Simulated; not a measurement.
ZrSiO4 at 3 levels of theory: results, times and hardware

ZrSiO4 has 6 atoms, and is taken here with a charge of −1 and with spin multiplicity 2. A run at the PBE0-D4/def2-TZVPD level (243 basis functions) needed 11 s, on 4 threads of an Arm Neoverse V2. Every run below took under a minute.

Neighbour distances: Zr–Si 2.71 Å, Zr–O 1.76 to 2.03 Å, Si–O 1.54 to 1.68 Å. Single points, run with an electronic-structure code. Settings: def2-TZVPD (243 functions); unrestricted; no search from other starts; core potential. Each run used 4 threads of an Arm Neoverse V2.

Method     Energy (hartree)  Wall time  Notes
PBE-D4     −637.48425        6.0 s      started from an earlier run
r²SCAN-D4  −637.76939        15 s       started from an earlier run
PBE0-D4    −637.45191        11 s

No ratio to PBE-D4 is drawn for r²SCAN-D4 or PBE0-D4, because of different settings or a start from an earlier run. The highest filled level lies above zero in at least one run, where the extra charge is then held only by the finite basis.

The PBE0-D4 run was launched with:
    dft run in.yaml --threads 4 --pin off --events-out ev --progress --plain --max-ram 4787MiB

Times are wall-clock times, each measured once on a host shared with other jobs, which makes it rough. The program was a development build of December 2026, and later builds may differ in speed. The results hold for the settings shown, and need not be converged.
